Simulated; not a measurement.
# What HF and r²SCAN cost for C5H9FS

C5H9FS (SMILES CCC(F)C1CS1) has 16 atoms, and is taken here as neutral and with spin multiplicity 1. A run at the r²SCAN-D4/def2-SVP level (147 basis functions) needed 2.0 s, on 4 threads of an Arm Neoverse V1.

Neighbour distances: C–S 1.80 Å, C–F 1.39 Å, C–C 1.48 to 1.53 Å, C–H 1.08 to 1.10 Å. Single points, computed with an electronic-structure code. Each run used 4 threads of an Arm Neoverse V1.

| Method | Basis | Energy (hartree) | Wall time | Notes |
| --- | --- | --- | --- | --- |
| r²SCAN-D4 | def2-SVP (147 functions) | −693.43163 | 2.0 s | no search from other starts |
| HF | STO-3G (48 functions) | −683.46646 | 0.20 s |  |

No cost ratio is given, since the runs differ in settings.

The r²SCAN-D4/def2-SVP run was launched with `dft run input.yaml --threads 4 --pin off --max-ram 7830MiB --events-out events.jsonl --progress --plain --runs-dir runs`.

Times are wall-clock times, each measured once on a host shared with other jobs, which makes it rough. The times of the program are those of a development build of December 2026. Unless noted, its times include a search for a lower state from other starts. Results belong to these settings; their convergence is not shown here.
